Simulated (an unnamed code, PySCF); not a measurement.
# Timings for C6H10BF: r²SCAN, CCSD(T) and more

C6H10BF (SMILES C=C(C)C=C(C)BF) has 18 atoms, and is taken here as neutral and with spin multiplicity 1. A run at the CCSD(T)/def2-SVP level (162 basis functions) finished in 54 s in the unnamed code, on 4 threads of an Arm Neoverse V2.

Neighbour distances include: B–F 1.33 Å, C–C 1.35 to 1.51 Å, B–C 1.55 Å, C–H 1.09 to 1.10 Å. Single points, run with the unnamed code. Hardware for each run: 4 threads of an Arm Neoverse V2.
- MP2 (def2-TZVPP, 388 functions; 8 frozen orbitals): 12 s; energy −358.65683 hartree, correlation energy −1.33850 hartree
- CCSD(T) (def2-SVP, 162 functions; 8 frozen orbitals): 54 s; energy −358.10943 hartree, correlation energy −1.19646 hartree

No cost ratio is given, since the runs differ in settings.

Another geometry was used too. Neighbour distances include: B–F 1.32 Å, C–C 1.34 to 1.51 Å, B–C 1.55 Å, C–H 1.08 to 1.09 Å. NMR calculation with field gradients and fields on a grid, computed with PySCF 2.14.0 (with in-house routines). Settings: pcSseg-1 (186 functions); density fitting; PBE0. Result: mean C shielding 80.1 ppm, mean H shielding 28.02 ppm, HOMO–LUMO gap 5.01 eV.

Neighbour distances include: B–F 1.32 Å, C–C 1.34 to 1.51 Å, B–C 1.55 Å, C–H 1.08 to 1.09 Å. Single point, run with the unnamed code. Settings: def2-SVP (162 functions); no search from other starts. r²SCAN-D4 took 2.1 s on 4 threads of an Arm Neoverse V2. Result: energy −358.89768 hartree.

The CCSD(T)/def2-SVP run was launched with `dft run input.yaml --threads 4 --pin off --max-ram 7830MiB --events-out events.jsonl --progress --plain --runs-dir runs`.

Each time is the wall time of a single run on a host shared with other jobs, which makes it rough. The unnamed code was a development build of December 2026, and later builds may differ in speed. Unless noted, its times include a search for a lower state from other starts. The results hold for the settings shown, and need not be converged.
